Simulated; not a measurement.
# How long does r²SCAN take for Zn36NO35?

The system is a supercell of composition Zn36NO35 with a charge of +1 per cell. A run at the r²SCAN level (72 atoms, 2×2×2 shifted k mesh) took 2.5 min, on 8 threads of an Intel Xeon Platinum 8559C (Emerald Rapids). Every run below took under five minutes.

Cell: 72 atoms, edges of 9.840, 9.840 and 10.588 Å, angles of 90°, 90° and 120°, 12.33 Å³ per atom. Single points with forces, run with an electronic-structure code. Settings: spin-polarised; total moment held. Hardware for each run: 8 threads of an Intel Xeon Platinum 8559C (Emerald Rapids).
- PBE (plane waves to 420 eV with PAW (an earlier set); 1×1×1 mesh; started from an earlier run): 6.2 s; gap 0.13 eV, largest force 0.008 eV/Å, net moment 2.00 μB
- r²SCAN (plane waves to 500 eV with PAW (an earlier set); 2×2×2 shifted mesh): 2.5 min; no gap, largest force 0.445 eV/Å, net moment 2.00 μB

No ratio is drawn from the two times, since the runs differ in settings.

The r²SCAN run was launched with `dft run input.yaml --threads 8 --pin off --max-ram 19783MiB --backend cpu --events-out ev --progress --plain --runs-dir out`.

Times are wall-clock times, each measured once on a host shared with other jobs, which makes it rough. The times of the program are those of a development build of December 2026. With spin, its times can include a search for a lower state. Gaps lie between the cell's highest filled and lowest empty level on the k mesh. The 1×1×1 mesh is coarse, and a denser one would cost more. Results belong to these settings; their convergence is not shown here.
